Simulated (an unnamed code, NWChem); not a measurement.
# The cost of calculations on SiNH5F

SiNH5F (SMILES [NH3+][SiH2]F) has 8 atoms, and is taken here with a charge of +1 and with spin multiplicity 1. A run at the CCSD(T)/def2-TZVPP level (174 basis functions) needed 92 s in the unnamed code, on 2 threads of an Intel Xeon 6975P-C (Granite Rapids).

Neighbour distances: Si–F 1.58 Å, Si–N 1.90 Å, Si–H 1.45 to 1.52 Å, N–H 0.98 to 1.07 Å. The geometry need not be a minimum. Single points with forces, run with the unnamed code. Settings: def2-TZVPP (174 functions). Hardware for each run: 2 threads of an Intel Xeon 6975P-C (Granite Rapids).

| Method | Energy (hartree) | Correlation energy (hartree) | HOMO–LUMO gap (eV) | Wall time | Notes |
| --- | --- | --- | --- | --- | --- |
| PBE-D4 | −446.67293 | – | – | 1.1 s |  |
| r²SCAN-D4 | −446.89209 | – | – | 1.7 s |  |
| PBE0-D4 | −446.70894 | – | 9.72 | 1.6 s |  |
| ωB97M-V | −446.91415 | – | – | 3.7 s |  |
| CCSD(T) | −446.29272 | −0.63211 | – | 92 s | 7 frozen orbitals |

With matching settings and hardware, r²SCAN-D4 took about 1.6 times as long as PBE-D4, ωB97M-V about 3.5 times and CCSD(T) about 88 times.

Another geometry was used too. Neighbour distances: Si–F 1.58 Å, Si–N 1.92 Å, Si–H 1.44 Å, N–H 1.02 to 1.03 Å. Single points with forces, computed with NWChem 7.3.0. Each run used 1 thread of an Intel Xeon 6975P-C (Granite Rapids).

| Method | Basis | Energy (hartree) | HOMO–LUMO gap (eV) | Notes |
| --- | --- | --- | --- | --- |
| BP86 | def2-SVP (71 functions) | −446.71485 | 7.75 |  |
| B3LYP | 6-31G* (59 functions) | −446.90745 | 9.66 | Cartesian functions |

The CCSD(T)/def2-TZVPP run was launched with `dft run in.yaml --threads 2 --pin off --events-out ev --progress --plain --max-ram 3481MiB`.

Times are wall-clock times, each measured once on a shared host, where other jobs can slow it. The unnamed code was a development build of December 2026, and later builds may differ in speed. Unless noted, its times include a search for a lower state from other starts. Results belong to these settings; their convergence is not shown here.
